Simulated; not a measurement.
# Timings for CHAgN: HF and r²SCAN

CHAgN (SMILES [C]#[N+][AgH-]) has 4 atoms, and is taken here as neutral and with spin multiplicity 2. A run at the r²SCAN-D4/def2-SVP level (64 basis functions) finished in 1.4 s, on 2 threads of an Arm Neoverse V2.

Neighbour distances: Ag–N 2.05 Å, C–N 1.16 Å, Ag–H 1.57 Å. Single points, run with an electronic-structure code. Settings: unrestricted. Each one ran with 2 threads of an Arm Neoverse V2.

| Method | Basis | Energy (hartree) | Wall time | Notes |
| --- | --- | --- | --- | --- |
| r²SCAN-D4 | def2-SVP (64 functions) | −240.22184 | 1.4 s | no search from other starts; core potential |
| HF | STO-3G (38 functions) | −5238.25829 | 1.2 s |  |

No ratio is drawn from the two times, since the runs differ in settings.

The r²SCAN-D4/def2-SVP run was launched with `dft run input.yaml --threads 2 --pin off --max-ram 4350MiB --events-out events.jsonl --progress --plain --runs-dir runs`.

Each time is the wall time of a single run on a host shared with other jobs, which makes it rough. The times of the program are those of a development build of December 2026. Unless noted, its times include a search for a lower state from other starts. The results hold for the settings shown, and need not be converged.
